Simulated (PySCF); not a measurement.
# C4H9FN: results and run times by method

C4H9FN (SMILES C[N+](C)=CCF) has 15 atoms, and is taken here with a charge of +1 and with spin multiplicity 1. An NMR calculation at the PBE0/pcSseg-1 level (147 basis functions) took 14 s in PySCF, on 1 thread of an Arm Neoverse V1.

Neighbour distances: C–F 1.36 Å, C–N 1.28 to 1.45 Å, C–C 1.48 Å, C–H 1.09 to 1.10 Å. NMR calculations with field gradients, run with PySCF 2.14.0 (with in-house routines). Settings: pcSseg-1 (147 functions); density fitting.

| Method | Mean C shielding (ppm) | Mean H shielding (ppm) | HOMO–LUMO gap (eV) | Wall time | Hardware | Notes |
| --- | --- | --- | --- | --- | --- | --- |
| LDA | 87.5 | 26.15 | 4.60 | 17 s | 1 thread, AMD EPYC 7R13 (Zen 3) | also a triplet excitation |
| PBE0 | 94.4 | 26.68 | 7.20 | 14 s | 1 thread, Arm Neoverse V1 |  |

No ratio is drawn from the two times, since the runs differ in hardware and settings.

Times are wall-clock times, each measured once on a shared host, where other jobs can slow it. The results hold for the settings shown, and need not be converged.
